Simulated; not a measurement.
# The cost of calculations on CH3ISi

CH3ISi has 6 atoms, and is taken here as neutral and with spin multiplicity 1. A run at the CCSD(T)/def2-TZVPP level (165 basis functions) needed 32 s, on 2 threads of an Intel Xeon Platinum 8259CL (Cascade Lake).

Neighbour distances: Si–I 2.40 Å, Si–C 1.69 Å, Si–H 1.48 Å, C–H 1.08 Å. Single points, run with an electronic-structure code. Settings: def2-TZVPP (165 functions); core potential. Each run used 2 threads of an Intel Xeon Platinum 8259CL (Cascade Lake).

| Method | Energy (hartree) | Correlation energy (hartree) | HOMO–LUMO gap (eV) | Wall time | Notes |
| --- | --- | --- | --- | --- | --- |
| PBE-D4 | −626.90824 | – | – | 1.6 s |  |
| r²SCAN-D4 | −627.18560 | – | – | 3.2 s |  |
| B3LYP-D4 | −627.24679 | – | – | 2.5 s |  |
| PBE0-D4 | −626.96423 | – | 5.26 | 2.4 s |  |
| ωB97M-V | −627.05617 | – | – | 6.5 s |  |
| CCSD(T) | −626.01280 | −0.80078 | – | 32 s | 10 frozen orbitals |

At the same numerical settings on the same kind of machine, r²SCAN-D4 took about 1.9 times as long as PBE-D4, ωB97M-V about 3.9 times and CCSD(T) about 19 times.

The CCSD(T) run was launched with `dft run in.yaml --threads 2 --pin off --events-out ev --progress --plain --max-ram 4352MiB`.

Times are wall-clock times, each measured once on a shared host, where other jobs can slow it. The program was a development build of December 2026, and later builds may differ in speed. Unless noted, its times include a search for a lower state from other starts. The results hold for the settings shown, and need not be converged.
